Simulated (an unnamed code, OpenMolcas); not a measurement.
Timings for CH4BNO: LDA, CCSD(T) and more

CH4BNO (SMILES N=CBO) has 8 atoms, and is taken here as neutral and with spin multiplicity 1. A run at the CCSD(T)/def2-TZVPP level (180 basis functions) finished in 44 s in the unnamed code, on 2 threads of an Arm Neoverse V1.

Neighbour distances include: C–N 1.27 Å, B–O 1.34 Å, B–C 1.59 Å, O–H 0.97 Å. Single points, computed with the unnamed code. Each run used 2 threads of an Arm Neoverse V1.

Method      Basis                       Energy (hartree)  Correlation energy (hartree)  HOMO–LUMO gap (eV)  Dipole (D)  Wall time  Notes
LDA         def2-TZVPP (180 functions)  −193.79860        –                             3.37                –           1.0 s
revPBE-D4   def2-TZVPP (180 functions)  −195.39703        –                             3.60                –           1.8 s
B97M-V      def2-TZVPP (180 functions)  −195.41924        –                             4.28                –           7.5 s
r²SCAN-D4   def2-TZVPP (180 functions)  −195.33101        –                             4.03                2.39        4.1 s      also forces
HSE06-D4    def2-TZVPP (180 functions)  −195.20385        –                             5.29                –           2.4 s
PBE0-D4     def2-TZVPP (180 functions)  −195.21435        –                             6.09                –           2.2 s
r²SCANh-D4  def2-TZVPP (180 functions)  −195.32031        –                             4.98                –           4.0 s
B2PLYP      def2-TZVPP (180 functions)  −195.29190        –                             –                   –           4.0 s      4 frozen orbitals
MP2         def2-QZVPP (348 functions)  −195.06047        −0.74941                      –                   –           16 s       4 frozen orbitals
RPA@PBE     def2-TZVPP (180 functions)  −195.38197        −1.12168                      –                   –           3.9 s      4 frozen orbitals
CCSD(T)     def2-TZVPP (180 functions)  −195.05491        −0.75295                      –                   –           44 s       4 frozen orbitals

On like hardware and at like settings, B2PLYP/def2-TZVPP took about 4.0 times as long as LDA/def2-TZVPP, RPA@PBE/def2-TZVPP about 3.9 times and CCSD(T)/def2-TZVPP about 44 times. No ratio to LDA/def2-TZVPP is drawn for r²SCAN-D4/def2-TZVPP or MP2/def2-QZVPP, since the runs differ in settings.

Another geometry was used too. Neighbour distances include: C–N 1.26 Å, B–O 1.32 Å, B–C 1.60 Å, O–H 0.96 Å. Single points, run with OpenMolcas 26.06. Each one ran with 1 thread of an Arm Neoverse V2.

Method   Basis                      Energy (hartree)  Correlation energy (hartree)  HOMO–LUMO gap (eV)  Dipole (D)  Notes
BLYP     6-311+G** (112 functions)  −195.36370        –                             3.42                2.20        also forces
HF       def2-SVP (76 functions)    −194.07259        –                             13.75               2.41        also forces
PBE0     def2-SVP (76 functions)    −194.98347        –                             5.96                2.17        also forces
CCSD(T)  6-31G* (64 functions)      −194.78971        −0.57771                      –                   –           4 frozen orbitals

The CCSD(T)/def2-TZVPP run was launched with:
    dft run in.yaml --threads 2 --pin off --events-out ev --progress --plain --max-ram 4352MiB

Times are wall-clock times, each measured once on a shared host, where other jobs can slow it. The unnamed code was a development build of December 2026, and later builds may differ in speed. Unless noted, its times include a search for a lower state from other starts. The results hold for the settings shown, and need not be converged.
